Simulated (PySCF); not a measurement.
# What ωB97X-D and PBE0 cost for C5H12GaNO

C5H12GaNO (SMILES CC#[N+][GaH2-][O]C(C)C) has 20 atoms, and is taken here as neutral and with spin multiplicity 1. An NMR calculation at the PBE0/pcSseg-1 level (220 basis functions) took 87 s in PySCF, on 1 thread of an Arm Neoverse N1. Every run below took under five minutes.

Neighbour distances include: Ga–O 1.82 Å, Ga–N 2.18 Å, C–O 1.40 Å, C–N 1.15 Å. NMR calculations, computed with PySCF 2.14.0 (with in-house routines). Settings: pcSseg-1 (220 functions); density fitting. Each run used 1 thread of an Arm Neoverse N1.

| Method | Mean C shielding (ppm) | Mean H shielding (ppm) | HOMO–LUMO gap (eV) | Wall time | Notes |
| --- | --- | --- | --- | --- | --- |
| PBE0 | 132.9 | 28.98 | 7.21 | 87 s | continuum solvent, water |
| ωB97X-D | 134.0 | 29.21 | 9.90 | 1.9 min |  |

No ratio is drawn from the two times, since the runs differ in settings.

Each time is the wall time of a single run on a host shared with other jobs, which makes it rough. Results belong to these settings; their convergence is not shown here.
